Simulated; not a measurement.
# What PBE and r²SCAN cost for Ca3ZnSe4

The system is a crystal of composition Ca3ZnSe4. A run at the r²SCAN level (8 atoms, 4×4×4 k mesh) took 12 s, on 2 threads of an Arm Neoverse V2. Every run below took under a minute.

Cell: 8 atoms, space group Pm-3m, edges of 5.815 Å, angles of 90°, 24.58 Å³ per atom. Single points with forces, stress and bands on a path, run with an electronic-structure code. Settings: a 4×4×4 k mesh; no spin polarisation. Each one ran with 2 threads of an Arm Neoverse V2.
- PBE (plane waves to 420 eV with PAW): 5.4 s; no gap, pressure 0.9 GPa
- r²SCAN (plane waves to 500 eV with PAW): 12 s; no gap, pressure 0.0 GPa

No ratio is drawn from the two times, since the runs differ in settings.

The r²SCAN run was launched with `dft run input.yaml --threads 2 --pin off --max-ram 3686MiB --backend cpu --events-out ev --progress --plain --runs-dir out`.

Each time is the wall time of a single run on a shared host, where other jobs can slow it. The times of the program are those of a development build of December 2026. The results hold for the settings shown, and need not be converged.
